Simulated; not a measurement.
# What MP2 and CCSD(T) cost for CH5NOS2W

CH5NOS2W has 11 atoms, and is taken here as neutral and with spin multiplicity 1. A run at the CCSD(T)/def2-SVP level (135 basis functions) took 76 s, on 2 threads of an AMD EPYC 7R43 (Zen 3). Every run below took under five minutes.

Neighbour distances include: W–S 2.12 to 2.34 Å, W–O 1.91 Å, W–N 1.92 Å, W–C 2.13 Å. Single points, computed with an electronic-structure code. Settings: core potential. Each run used 2 threads of an AMD EPYC 7R43 (Zen 3).

| Method | Basis | Energy (hartree) | Correlation energy (hartree) | Wall time | Notes |
| --- | --- | --- | --- | --- | --- |
| MP2 | def2-TZVPP (303 functions) | −1033.21360 | −1.51198 | 27 s | 13 frozen orbitals |
| CCSD(T) | def2-SVP (135 functions) | −1032.38823 | −1.21063 | 76 s | 13 frozen orbitals |

No cost ratio is given, since the runs differ in settings.

The CCSD(T)/def2-SVP run was launched with `dft run input.yaml --threads 2 --pin off --max-ram 6090MiB --events-out events.jsonl --progress --plain --runs-dir runs`.

Each time is the wall time of a single run on a host shared with other jobs, which makes it rough. The times of the program are those of a development build of December 2026. Unless noted, its times include a search for a lower state from other starts. Results belong to these settings; their convergence is not shown here.
